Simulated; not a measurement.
# What PBE and r²SCAN cost for WS4

The system is a crystal of composition WS4. A run at the r²SCAN level (5 atoms, 6×6×6 k mesh) finished in 23 s, on 1 thread of an Intel Xeon Platinum 8488C (Sapphire Rapids). Every run below took under five minutes.

Starting cell: 5 atoms, space group P-4m2, edges of 5.549, 5.549 and 6.316 Å, angles of 90°, 38.90 Å³ per atom. Relaxation of cell and atoms, run with an electronic-structure code. Further output: fields on a grid. Settings: plane waves to 420 eV with PAW; a 6×6×6 k mesh; no spin polarisation. PBE took 1.7 min on 1 thread of an Intel Xeon Platinum 8488C (Sapphire Rapids). Result: relaxed volume 39.92 Å³/atom, no gap.

Another cell: 5 atoms, space group P-4m2, edges of 5.527, 5.527 and 6.535 Å, angles of 90°, 39.92 Å³ per atom. Single point with forces and stress, run with an electronic-structure code. Settings: plane waves to 500 eV with PAW; a 6×6×6 k mesh; no spin polarisation. r²SCAN took 23 s on 1 thread of an Intel Xeon Platinum 8488C (Sapphire Rapids). Result: no gap, pressure −1.0 GPa, largest force 0.197 eV/Å.

The r²SCAN run was launched with `dft run input.yaml --threads 1 --pin off --max-ram 2560MiB --backend cpu --events-out ev --progress --plain --runs-dir out`.

Times are wall-clock times, each measured once on a shared host, where other jobs can slow it. The program was a development build of December 2026, and later builds may differ in speed. The results hold for the settings shown, and need not be converged.
